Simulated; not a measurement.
# The cost of calculations on AlSiPH6

AlSiPH6 has 9 atoms, and is taken here with a charge of +1 and with spin multiplicity 2. A run at the MP2/def2-QZVPP level (390 basis functions) needed 56 s, on 2 threads of an Arm Neoverse V1.

Neighbour distances include: Al–P 2.32 Å, Al–Si 2.45 Å, P–H 1.42 Å, Si–H 1.49 Å. Single points, computed with an electronic-structure code. Settings: unrestricted. Each run used 2 threads of an Arm Neoverse V1.

| Method | Basis | Energy (hartree) | Correlation energy (hartree) | Wall time | Notes |
| --- | --- | --- | --- | --- | --- |
| PBE-D4 | def2-TZVPP (210 functions) | −876.12123 | – | 7.0 s |  |
| r²SCAN-D4 | def2-TZVPP (210 functions) | −876.48766 | – | 14 s |  |
| B3LYP-D4 | def2-TZVPP (210 functions) | −876.64928 | – | 9.5 s |  |
| PBE0-D4 | def2-TZVPP (210 functions) | −876.20175 | – | 9.5 s |  |
| ωB97M-V | def2-TZVPP (210 functions) | −876.47826 | – | 30 s |  |
| B2PLYP | def2-TZVPP (210 functions) | −876.19435 | – | 13 s | 15 frozen orbitals |
| MP2 | def2-TZVPP (210 functions) | −875.13112 | −0.32866 | 9.5 s | 15 frozen orbitals |
| MP2 | def2-QZVPP (390 functions) | −875.18154 | −0.35289 | 56 s | 15 frozen orbitals |

No ratio to PBE-D4/def2-TZVPP is drawn for the higher levels, because of different settings or searches for a lower state.

The MP2/def2-QZVPP run was launched with `dft run in.yaml --threads 2 --pin off --events-out ev --progress --plain --max-ram 4352MiB`.

Times are wall-clock times, each measured once on a host shared with other jobs, which makes it rough. The times of the program are those of a development build of December 2026. Unless noted, its times include a search for a lower state from other starts. Results belong to these settings; their convergence is not shown here.
